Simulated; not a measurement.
# What PBEsol and r²SCAN cost for GeSi3O8

The system is a periodic cell of composition GeSi3O8. A run at the r²SCAN level (72 atoms, 1×1×1 shifted k mesh) finished in 10 s, on one NVIDIA H100 GPU and 2 threads of an AMD EPYC 7R13 (Zen 3). Every run below took under a minute.

Cell: 72 atoms, space group P1, edges of 9.930, 9.917 and 10.972 Å, angles of 90°, 90° and 120°, 13.00 Å³ per atom. Single point with forces, populations and analysis of states, run with an electronic-structure code. Settings: plane waves to 500 eV with PAW; a 1×1×1 shifted k mesh; no spin polarisation; symmetry off. r²SCAN took 10 s on one NVIDIA H100 GPU and 2 threads of an AMD EPYC 7R13 (Zen 3). Result: gap 5.70 eV, largest force 0.271 eV/Å.

Starting cell: 72 atoms, space group P1, edges of 9.922, 9.922 and 11.009 Å, angles of 90°, 90° and 120°, 13.04 Å³ per atom. Relaxation of the atoms and part of the cell, run with an electronic-structure code. Further output: populations. Settings: plane waves to 420 eV with PAW; a 1×1×1 shifted k mesh; no spin polarisation; symmetry off. PBEsol took 25 s on one NVIDIA H100 GPU and 2 threads of an AMD EPYC 7R13 (Zen 3). Result: relaxed volume 13.00 Å³/atom, gap 4.94 eV.

The r²SCAN run was launched with `dft run in.yaml --threads 2 --pin off --max-ram 30400MiB --runs-dir r --events-out ev --progress --plain --backend cuda --devices 0, --max-vram 18GiB`.

Times are wall-clock times, each measured once on a shared host, where other jobs can slow it. Other jobs may have used the GPU too. The times of the program are those of a development build of December 2026. Gaps are read on the k mesh, which can miss the band edges. The 1×1×1 mesh is coarse, and a denser one would cost more. Results belong to these settings; their convergence is not shown here.
